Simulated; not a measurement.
# The cost of calculations on K4Bi2

K4Bi2 has 6 atoms, and is taken here with a charge of +1 and with spin multiplicity 2. A run at the RPA@PBE/def2-TZVP level (232 basis functions) took 32 s, on 4 threads of an Arm Neoverse V1, building on an earlier run. Every run below took under five minutes.

Neighbour distances: Bi–Bi 2.92 Å, K–Bi 3.50 to 3.57 Å, K–K 4.61 Å. No bond of normal length joins K and K3Bi2, which come within 5.14 Å. Single points, computed with an electronic-structure code. Settings: def2-TZVP (232 functions); unrestricted; no search from other starts; core potential; started from an earlier run. Each one ran with 4 threads of an Arm Neoverse V1.

| Method | Energy (hartree) | Correlation energy (hartree) | Wall time | Notes |
| --- | --- | --- | --- | --- |
| PBE-D4 | −2828.15752 | – | 15 s | also forces |
| B97M-V | −2828.32392 | – | 2.7 min |  |
| r²SCAN-D4 | −2829.02725 | – | 32 s |  |
| B3LYP-D4 | −2829.17703 | – | 24 s |  |
| BHLYP-D4 | −2828.78579 | – | 32 s |  |
| PBE0-D4 | −2828.29927 | – | 26 s |  |
| MP2 | −2825.26624 | −1.49673 | 43 s | 28 frozen orbitals |
| RPA@PBE | −2825.76775 | −2.05067 | 32 s | 28 frozen orbitals |

No ratio to PBE-D4 is drawn for the higher levels, since the runs differ in settings. ⟨S²⟩ of the unrestricted determinant reaches 1.80, against 0.75 for a pure spin state.

The RPA@PBE run was launched with `dft run in.yaml --threads 4 --pin off --events-out ev --progress --plain --max-ram 4787MiB`.

Each time is the wall time of a single run on a shared host, where other jobs can slow it. The program was a development build of December 2026, and later builds may differ in speed. The results hold for the settings shown, and need not be converged.
